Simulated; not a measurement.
# What r²SCAN and PBE0 cost for CH2FNaOSi

CH2FNaOSi has 7 atoms, and is taken here as neutral and with spin multiplicity 3, which need not be its ground state. A run at the PBE0/def2-TZVPD level (213 basis functions) took 16 s, on 1 thread of an Intel Xeon Platinum 8488C (Sapphire Rapids).

Neighbour distances include: Na–Si 2.67 Å, Si–F 1.61 Å, Si–O 1.57 Å, Si–C 1.75 Å. Single point, computed with an electronic-structure code. Settings: def2-TZVPD (213 functions); unrestricted. PBE0 took 16 s on 1 thread of an Intel Xeon Platinum 8488C (Sapphire Rapids). Result: energy −665.81970 hartree.

Another geometry was used too. Neighbour distances include: Na–Si 2.67 Å, Si–F 1.61 Å, Si–O 1.53 Å, Si–C 1.81 Å. Single point, computed with an electronic-structure code. Settings: def2-SVP (85 functions); unrestricted; no search from other starts. r²SCAN-D4 took 4.2 s on 1 thread of an Intel Xeon Platinum 8488C (Sapphire Rapids). Result: energy −665.66819 hartree.

The PBE0/def2-TZVPD run was launched with `dft run input.yaml --threads 1 --pin off --max-ram 2610MiB --events-out events.jsonl --progress --plain --runs-dir runs`.

Times are wall-clock times, each measured once on a shared host, where other jobs can slow it. The program was a development build of December 2026, and later builds may differ in speed. Unless noted, its times include a search for a lower state from other starts. The results hold for the settings shown, and need not be converged.
